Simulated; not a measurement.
# How long does HSE06 take for ZrAl15HO24?

The system is a supercell of composition ZrAl15HO24. A run at the HSE06 level (41 atoms, 1×1×1 shifted k mesh) took 7.3 s, on one NVIDIA H100 GPU and 4 threads of an AMD EPYC 7R13 (Zen 3). Every run below took under ten seconds.

Cell: 41 atoms, edges of 5.139, 10.279 and 10.279 Å, angles of 55.3°, 8.35 Å³ per atom. Single points with forces, populations and analysis of states, run with an electronic-structure code. Settings: a 1×1×1 shifted k mesh; no spin polarisation; symmetry off. Each run used one NVIDIA H100 GPU and 4 threads of an AMD EPYC 7R13 (Zen 3).

| Method | Basis | Gap (eV) | Largest force (eV/Å) | Wall time |
| --- | --- | --- | --- | --- |
| r²SCAN | PAW, 500 eV | 3.62 | 0.182 | 3.7 s |
| HSE06 | PAW, 420 eV | 4.67 | 0.203 | 7.3 s |

No ratio is drawn from the two times, since the runs differ in settings.

The HSE06 run was launched with `dft run in.yaml --threads 4 --pin off --max-ram 42750MiB --runs-dir r --events-out ev --progress --plain --backend cuda --devices 0, --max-vram 37GiB`.

Times are wall-clock times, each measured once on a shared host, where other jobs can slow it. Other jobs may have used the GPU too. The program was a development build of December 2026, and later builds may differ in speed. Gaps lie between the cell's highest filled and lowest empty level on the k mesh. The 1×1×1 mesh is coarse, and a denser one would cost more. Results belong to these settings; their convergence is not shown here.
